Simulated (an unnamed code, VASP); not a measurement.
# BaPdO2 at 2 levels of theory: results, times and hardware

The system is a crystal of composition BaPdO2. A relaxation of cell and atoms at the r²SCAN+rVV10 level (4 atoms, 6×6×6 k mesh) took 66 s in the unnamed code, on 2 threads of an AMD EPYC 7R13 (Zen 3).

Starting cell: 4 atoms, space group R-3m, edges of 6.363 Å, angles of 37.9°, 21.78 Å³ per atom. Relaxation of cell and atoms, computed with the unnamed code. Further output: fields on a grid. Settings: plane waves to 500 eV with PAW; a 6×6×6 k mesh; no spin polarisation. r²SCAN+rVV10 took 66 s on 2 threads of an AMD EPYC 7R13 (Zen 3). Result: relaxed volume 22.09 Å³/atom, no gap.

Another cell: 16 atoms, edges of 5.552, 7.573 and 11.073 Å, angles of 46.9°, 62.2° and 47°, 15.53 Å³ per atom. Single point with forces, stress and fields on a grid, computed with VASP 6.6.1. Settings: plane waves to 600 eV with PAW (Ba_sv, O, Pd); a 6×4×4 k mesh; no spin polarisation; PBEsol with 1 MPI rank on an Intel Xeon. Result: no gap, pressure 1.6 GPa, largest force 0.090 eV/Å.

The r²SCAN+rVV10 run was launched with `dft run input.yaml --threads 2 --pin off --max-ram 29491MiB --backend cpu --events-out ev --progress --plain --runs-dir out`.

Each time is the wall time of a single run on a host shared with other jobs, which makes it rough. The unnamed code was a development build of December 2026, and later builds may differ in speed. Results belong to these settings; their convergence is not shown here.
